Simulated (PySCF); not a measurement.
# How long does ωB97X take for C3H7CuF?

C3H7CuF has 12 atoms, and is taken here with a charge of +1 and with spin multiplicity 1. A run at the ωB97X-D3(BJ)/def2-TZVP level (211 basis functions) took 37 s in PySCF, on 1 thread of an Arm Neoverse N1.

Neighbour distances include: Cu–F 2.03 Å, Cu–C 2.44 Å, C–F 1.45 Å, C–C 1.50 to 1.51 Å. Single points, computed with PySCF 2.14.0 (with in-house routines). Settings: def2-TZVP (211 functions); density fitting. Each one ran with 1 thread of an Arm Neoverse N1.

| Method | Energy (hartree) | HOMO–LUMO gap (eV) | Wall time | Notes |
| --- | --- | --- | --- | --- |
| BLYP-D3(BJ) | −1858.75606 | 2.29 | 48 s |  |
| ωB97X-D3(BJ) | −1858.77376 | 10.44 | 37 s | also fields on a grid |

No ratio is drawn from the two times, since the runs differ in settings.

Times are wall-clock times, each measured once on a shared host, where other jobs can slow it. Results belong to these settings; their convergence is not shown here.
